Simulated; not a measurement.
# How long does CCSDT(Q) take for GeNH4?

GeNH4 has 6 atoms, and is taken here with a charge of +1 and with spin multiplicity 3, which need not be its ground state. A run at the CCSDT(Q)/cc-pVDZ level (61 basis functions) needed 94 s, on 1 thread of an Arm Neoverse N1. Every run below took under five minutes.

Neighbour distances: Ge–N 1.84 Å, Ge–H 1.55 Å, N–H 1.01 Å. Single points, computed with an electronic-structure code. Settings: unrestricted. Each run used 1 thread of an Arm Neoverse N1.

| Method | Basis | Energy (hartree) | Correlation energy (hartree) | Wall time | Notes |
| --- | --- | --- | --- | --- | --- |
| PBE | cc-pVDZ (61 functions) | −2133.32254 | – | 19 s |  |
| r²SCAN | cc-pVDZ (61 functions) | −2133.67532 | – | 22 s |  |
| HF | cc-pVDZ (61 functions) | −2131.76948 | – | 4.4 s |  |
| B3LYP | cc-pVDZ (61 functions) | −2133.76262 | – | 11 s |  |
| PBE0 | cc-pVDZ (61 functions) | −2133.38974 | – | 9.5 s |  |
| ωB97M-V | cc-pVDZ (61 functions) | −2133.56481 | – | 39 s |  |
| PBE-QIDH | cc-pVDZ (61 functions) | −2132.98274 | – | 11 s | 15 frozen orbitals |
| RPA@PBE | cc-pVDZ (61 functions) | −2132.14823 | −0.42676 | 22 s | 15 frozen orbitals |
| CCSD(T) | cc-pVDZ (61 functions) | −2132.01942 | −0.24994 | 14 s | 15 frozen orbitals |
| CCSDT | STO-3G (27 functions) | −2107.65072 | −0.09046 | 2.2 s | 15 frozen orbitals |
| CCSDT(Q) | cc-pVDZ (61 functions) | −2132.02053 | −0.25104 | 94 s | 15 frozen orbitals |

No ratio to PBE/cc-pVDZ is drawn for the higher levels, because of different settings or searches for a lower state. CCSDT(Q)/cc-pVDZ lies 1.11 millihartree below CCSD(T)/cc-pVDZ.

The CCSDT(Q)/cc-pVDZ run was launched with `dft run in.yaml --threads 1 --pin off --events-out ev --progress --plain --max-ram 2393MiB`.

Times are wall-clock times, each measured once on a host shared with other jobs, which makes it rough. The program was a development build of December 2026, and later builds may differ in speed. Unless noted, its times include a search for a lower state from other starts. The results hold for the settings shown, and need not be converged.
